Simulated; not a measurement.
# The cost of calculations on LiAlSi3H8

LiAlSi3H8 has 13 atoms, and is taken here as neutral and with spin multiplicity 1. A run at the r²SCAN-D4/def2-SVP level (121 basis functions) took 2.9 s, on 2 threads of an Intel Xeon at 2.7 GHz.

Neighbour distances include: Si–Si 2.34 to 2.45 Å, Al–Si 2.42 to 2.81 Å, Li–Si 2.57 Å, Li–Al 2.76 Å. Single points, run with an electronic-structure code. Each run used 2 threads of an Intel Xeon at 2.7 GHz.

| Method | Basis | Energy (hartree) | Wall time | Notes |
| --- | --- | --- | --- | --- |
| r²SCAN-D4 | def2-SVP (121 functions) | −1122.72151 | 2.9 s | no search from other starts |
| HF | STO-3G (49 functions) | −1107.76045 | 0.37 s |  |

No ratio is drawn from the two times, since the runs differ in settings.

The r²SCAN-D4/def2-SVP run was launched with `dft run input.yaml --threads 2 --pin off --max-ram 4350MiB --events-out events.jsonl --progress --plain --runs-dir runs`.

Times are wall-clock times, each measured once on a shared host, where other jobs can slow it. The program was a development build of December 2026, and later builds may differ in speed. Unless noted, its times include a search for a lower state from other starts. Results belong to these settings; their convergence is not shown here.
